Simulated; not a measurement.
Lu2AuZn: results and run times by method

The system is a crystal of composition Lu2AuZn. A relaxation of cell and atoms at the r²SCAN level (4 atoms, 12×12×12 k mesh) needed 3.3 min, on 1 thread of an Arm Neoverse V2. Every run below took under five minutes.

Starting cell: 4 atoms, space group Fm-3m, edges of 4.976 Å, angles of 60°, 21.78 Å³ per atom. Relaxations of cell and atoms, computed with an electronic-structure code. Settings: a 12×12×12 k mesh; no spin polarisation. Hardware for each run: 1 thread of an Arm Neoverse V2.

Method  Basis        Relaxed volume (Å³/atom)  Gap (eV)  Wall time
PBE     PAW, 420 eV  21.72                     none      76 s
r²SCAN  PAW, 500 eV  21.15                     none      3.3 min

No cost ratio is given, since the runs differ in settings.

The r²SCAN run was launched with:
    dft run input.yaml --threads 1 --pin off --max-ram 2560MiB --backend cpu --events-out ev --progress --plain --runs-dir out

Each time is the wall time of a single run on a host shared with other jobs, which makes it rough. The times of the program are those of a development build of December 2026. Results belong to these settings; their convergence is not shown here.
